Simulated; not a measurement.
# How long does CCSD(T) take for SiH3S?

SiH3S has 5 atoms, and is taken here with a charge of −1 and with spin multiplicity 1. A run at the CCSD(T)/def2-TZVPPD level (150 basis functions) needed 16 s, on 2 threads of an Arm Neoverse V1. Every run below took under a minute.

Neighbour distances: Si–S 2.02 Å, S–H 1.46 Å. Single points, run with an electronic-structure code. Settings: def2-TZVPPD (150 functions). Each one ran with 2 threads of an Arm Neoverse V1.

| Method | Energy (hartree) | Correlation energy (hartree) | HOMO–LUMO gap (eV) | Wall time | Notes |
| --- | --- | --- | --- | --- | --- |
| PBE-D4 | −689.03320 | – | – | 3.9 s |  |
| r²SCAN-D4 | −689.28696 | – | – | 9.0 s |  |
| B3LYP-D4 | −689.38550 | – | – | 2.3 s |  |
| PBE0-D4 | −689.07642 | – | 2.12 | 1.9 s |  |
| ωB97M-V | −689.26610 | – | – | 7.5 s |  |
| CCSD(T) | −688.40471 | −0.42644 | – | 16 s | 10 frozen orbitals |

At the same numerical settings on the same kind of machine, r²SCAN-D4 took about 2.3 times as long as PBE-D4, ωB97M-V about 1.9 times and CCSD(T) about 4.0 times. The highest filled level lies above zero in at least one run, where the extra charge is then held only by the finite basis.

The CCSD(T) run was launched with `dft run in.yaml --threads 2 --pin off --events-out ev --progress --plain --max-ram 4352MiB`.

Each time is the wall time of a single run on a shared host, where other jobs can slow it. The times of the program are those of a development build of December 2026. Unless noted, its times include a search for a lower state from other starts. The results hold for the settings shown, and need not be converged.
